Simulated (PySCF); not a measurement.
# C2H2N at 2 levels of theory: results, times and hardware

C2H2N has 5 atoms, and is taken here with a charge of +1 and with spin multiplicity 3, which need not be its ground state. A run at the PBE0-D3(BJ)/def2-TZVP level (105 basis functions) needed 2.0 s in PySCF, on 1 thread of an Arm Neoverse V1. Every run below took under ten seconds.

Neighbour distances: C–N 1.21 Å, C–H 1.09 Å. Single points, run with PySCF 2.14.0 (with in-house routines). Settings: def2-TZVP (105 functions); unrestricted; density fitting. Each run used 1 thread of an Arm Neoverse V1.

| Method | Energy (hartree) | Wall time |
| --- | --- | --- |
| PBE-D3(BJ) | −131.59067 | 3.3 s |
| PBE0-D3(BJ) | −131.59107 | 2.0 s |

No ratio is drawn from the two times, because of a very short run.

Times are wall-clock times, each measured once on a host shared with other jobs, which makes it rough. The results hold for the settings shown, and need not be converged.
